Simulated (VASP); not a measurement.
# The cost of calculations on TaH

The system is a crystal of composition TaH. A run at the r²SCAN level (2 atoms, 18×18×18 k mesh) took 2.1 min in VASP, with 1 MPI rank on an Intel Xeon Platinum 8481C (Sapphire Rapids). Every run below took under five minutes.

Cell: 2 atoms, space group F-43m, edges of 3.124 Å, angles of 60°, 10.78 Å³ per atom. Single points, run with VASP 6.6.1. Settings: an 18×18×18 k mesh; no spin polarisation. Each run used 1 MPI rank on an Intel Xeon Platinum 8481C (Sapphire Rapids).

| Method | Basis | Gap (eV) | Pressure (GPa) | Wall time |
| --- | --- | --- | --- | --- |
| PBE | PAW (H, Ta_pv), 500 eV | none | 0.0 | 26 s |
| r²SCAN | PAW (H, Ta_pv), 550 eV | none | −2.9 | 2.1 min |

No cost ratio is given, since the runs differ in settings. The time of r²SCAN includes a first step with PBE, which took 33 s.

Each step of the r²SCAN run was launched with `mpirun -np 1 vasp_std > vasp.out`.

Times are wall-clock times, each measured once on a shared host, where other jobs can slow it. Results belong to these settings; their convergence is not shown here.
